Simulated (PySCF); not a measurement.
# C7H14O2Si at 2 levels of theory: results, times and hardware

C7H14O2Si (SMILES CC(=O)O[SiH2]C1CCCC1) has 24 atoms, and is taken here as neutral and with spin multiplicity 1. An NMR calculation at the PBE0/pcSseg-1 level (247 basis functions) needed 74 s in PySCF, on 1 thread of an Arm Neoverse V1. Every run below took under five minutes.

Neighbour distances include: Si–O 1.72 Å, Si–C 1.87 Å, C–O 1.21 to 1.34 Å, C–C 1.50 to 1.55 Å. NMR calculations, computed with PySCF 2.14.0 (with in-house routines). Settings: pcSseg-1 (247 functions); density fitting. Each run used 1 thread of an Arm Neoverse V1.
- KT3: 83 s; mean C shielding 135.0 ppm, mean H shielding 29.26 ppm, HOMO–LUMO gap 5.61 eV
- PBE0 (also field gradients and fields on a grid): 74 s; mean C shielding 135.9 ppm, mean H shielding 29.22 ppm, HOMO–LUMO gap 8.23 eV

No ratio is drawn from the two times, since the runs differ in settings.

Each time is the wall time of a single run on a shared host, where other jobs can slow it. The results hold for the settings shown, and need not be converged.
